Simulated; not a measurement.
# How long does CCSD(T) take for C4Ge2?

C4Ge2 has 6 atoms, and is taken here as neutral and with spin multiplicity 1. A run at the CCSD(T)/def2-TZVPP level (220 basis functions) finished in 3.4 min, on 4 threads of an Arm Neoverse V2, building on an earlier run. Every run below took under five minutes.

Neighbour distances: Ge–C 1.98 Å, C–C 1.26 Å. Single points, computed with an electronic-structure code. Settings: no search from other starts. Each one ran with 4 threads of an Arm Neoverse V2.

| Method | Basis | Energy (hartree) | Correlation energy (hartree) | HOMO–LUMO gap (eV) | Wall time | Notes |
| --- | --- | --- | --- | --- | --- | --- |
| PBE-D4 | def2-TZVP (220 functions) | −4305.47749 | – | 2.56 | 2.7 s | started from an earlier run |
| B97M-V | def2-TZVP (220 functions) | −4305.50444 | – | 2.95 | 11 s | started from an earlier run |
| r²SCAN-D4 | def2-TZVP (220 functions) | −4306.16783 | – | 2.86 | 6.0 s | started from an earlier run |
| HF | 6-31G (90 functions) | −4301.24514 | – | 9.56 | 0.76 s |  |
| B3LYP-D4 | 6-31G (90 functions) | −4305.58828 | – | 3.82 | 1.4 s |  |
| PBE0-D4 | def2-TZVP (220 functions) | −4305.56554 | – | 4.35 | 6.0 s | started from an earlier run |
| r²SCAN0-D4 | def2-TZVP (220 functions) | −4306.09507 | – | 4.54 | 7.5 s | started from an earlier run |
| B2PLYP | cc-pVDZ (110 functions) | −4305.19954 | – | – | 8.0 s | 22 frozen orbitals; also forces |
| MP2 | def2-TZVP (220 functions) | −4303.07845 | −1.03582 | – | 6.0 s | 22 frozen orbitals; started from an earlier run |
| RPA@PBE | def2-TZVP (220 functions) | −4303.53802 | −1.59643 | – | 6.0 s | 22 frozen orbitals; started from an earlier run |
| CCSD(T) | def2-TZVPP (220 functions) | −4303.14382 | −1.10119 | – | 3.4 min | 22 frozen orbitals; started from an earlier run |

No ratio to PBE-D4/def2-TZVP is drawn for the higher levels, because of different settings or a start from an earlier run.

The CCSD(T)/def2-TZVPP run was launched with `dft run in.yaml --threads 4 --pin off --events-out ev --progress --plain --max-ram 4787MiB`.

Times are wall-clock times, each measured once on a host shared with other jobs, which makes it rough. The program was a development build of December 2026, and later builds may differ in speed. The results hold for the settings shown, and need not be converged.
